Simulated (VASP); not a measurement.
# The cost of calculations on PmN

The system is a crystal of composition PmN. A run at the r²SCAN level (2 atoms, 6×6×6 k mesh) finished in 4.3 min in VASP, with 1 MPI rank on an Intel Xeon.

Cell: 2 atoms, space group P-6m2, edges of 3.369, 3.369 and 3.288 Å, angles of 90°, 90° and 120°, 16.16 Å³ per atom. Single points with forces, stress and populations, computed with VASP 6.6.1. Settings: spin-polarised. Each one ran with 1 MPI rank on an Intel Xeon.
- PBE (plane waves to 600 eV with PAW (N, Pm); 9×9×8 mesh): 1.7 min; no gap, pressure −2.6 GPa, net moment 4.00 μB
- r²SCAN (plane waves to 800 eV with PAW (N, Pm); 6×6×6 mesh; also fields on a grid): 4.3 min; no gap, pressure −0.9 GPa, net moment 4.00 μB

No cost ratio is given, since the runs differ in settings. The time of r²SCAN includes a first step with PBE, which took 98 s.

Each step of the r²SCAN run was launched with `mpirun -np 1 vasp_std > vasp.out`.

Each time is the wall time of a single run on a shared host, where other jobs can slow it. Some runs may not have reached the lowest state. Results belong to these settings; their convergence is not shown here.
